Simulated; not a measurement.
# How long does r²SCAN take for Mg3CdSe2O2?

The system is a crystal of composition Mg3CdSe2O2. A run at the r²SCAN level (8 atoms, 8×8×4 k mesh) finished in 84 s, on 1 thread of an Arm Neoverse V1. Every run below took under ten minutes.

Cell: 8 atoms, space group P-4m2, edges of 4.137, 4.137 and 10.290 Å, angles of 90°, 22.01 Å³ per atom. Single points with forces and stress, run with an electronic-structure code. Settings: an 8×8×4 k mesh; no spin polarisation. Hardware for each run: 1 thread of an Arm Neoverse V1.
- PBE (plane waves to 420 eV with PAW; also bands on a path, DOS, Bader charges and populations): 5.9 min; gap 0.99 eV, pressure 0.0 GPa, largest force 0.000 eV/Å
- r²SCAN (plane waves to 500 eV with PAW): 84 s; gap 1.30 eV, pressure −1.7 GPa, largest force 0.264 eV/Å

No ratio is drawn from the two times, since the runs differ in settings.

The r²SCAN run was launched with `dft run input.yaml --threads 1 --pin off --max-ram 2560MiB --backend cpu --events-out ev --progress --plain --runs-dir out`.

Times are wall-clock times, each measured once on a shared host, where other jobs can slow it. The times of the program are those of a development build of December 2026. Gaps are read on the k mesh, which can miss the band edges. The results hold for the settings shown, and need not be converged.
